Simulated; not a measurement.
# Timings for C6H5NOS: HF and r²SCAN

C6H5NOS (SMILES O=CC1=NC=CCC1=S) has 14 atoms, and is taken here as neutral and with spin multiplicity 1. A run at the r²SCAN-D4/def2-SVP level (155 basis functions) took 7.5 s, on 2 threads of an Intel Xeon at 2.5 GHz (Skylake/Cascade Lake).

Neighbour distances include: C–S 1.64 Å, C–O 1.20 Å, C–N 1.29 to 1.36 Å, C–C 1.34 to 1.50 Å. Single points, computed with an electronic-structure code. Each one ran with 2 threads of an Intel Xeon at 2.5 GHz (Skylake/Cascade Lake).

| Method | Basis | Energy (hartree) | HOMO–LUMO gap (eV) | Wall time | Notes |
| --- | --- | --- | --- | --- | --- |
| r²SCAN-D4 | def2-SVP (155 functions) | −759.12934 | 0.94 | 7.5 s | no search from other starts |
| HF | STO-3G (54 functions) | −747.97266 | – | 1.3 s |  |

No cost ratio is given, since the runs differ in settings.

The r²SCAN-D4/def2-SVP run was launched with `dft run input.yaml --threads 2 --pin off --max-ram 5220MiB --events-out events.jsonl --progress --plain --runs-dir runs`.

Each time is the wall time of a single run on a shared host, where other jobs can slow it. The times of the program are those of a development build of December 2026. Unless noted, its times include a search for a lower state from other starts. The results hold for the settings shown, and need not be converged.
